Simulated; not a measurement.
# How long does r²SCAN take for K5Cl5?

The system is a slab of composition K5Cl5. A run at the r²SCAN level (10 atoms, 6×6×1 k mesh) finished in 5.3 s, on 8 threads of an AMD EPYC 9B14 (Zen 4). Every run below took under ten seconds.

Cell: 10 atoms, edges of 4.414, 4.414 and 28.493 Å, angles of 90°. Single points with forces, run with an electronic-structure code. Settings: no spin polarisation. Hardware for each run: 8 threads of an AMD EPYC 9B14 (Zen 4).
- PBEsol (plane waves to 420 eV with PAW (an earlier set); 4×4×1 mesh): 1.7 s; gap 5.03 eV, largest force 0.003 eV/Å
- r²SCAN (plane waves to 500 eV with PAW (an earlier set); 6×6×1 mesh): 5.3 s; gap 5.81 eV, largest force 0.047 eV/Å

No ratio is drawn from the two times, since the runs differ in settings.

The r²SCAN run was launched with `dft run input.yaml --threads 8 --pin off --max-ram 18432MiB --backend cpu --events-out ev --progress --plain --runs-dir out`.

Times are wall-clock times, each measured once on a shared host, where other jobs can slow it. The times of the program are those of a development build of December 2026. Gaps lie between the cell's highest filled and lowest empty level on the k mesh. Results belong to these settings; their convergence is not shown here.
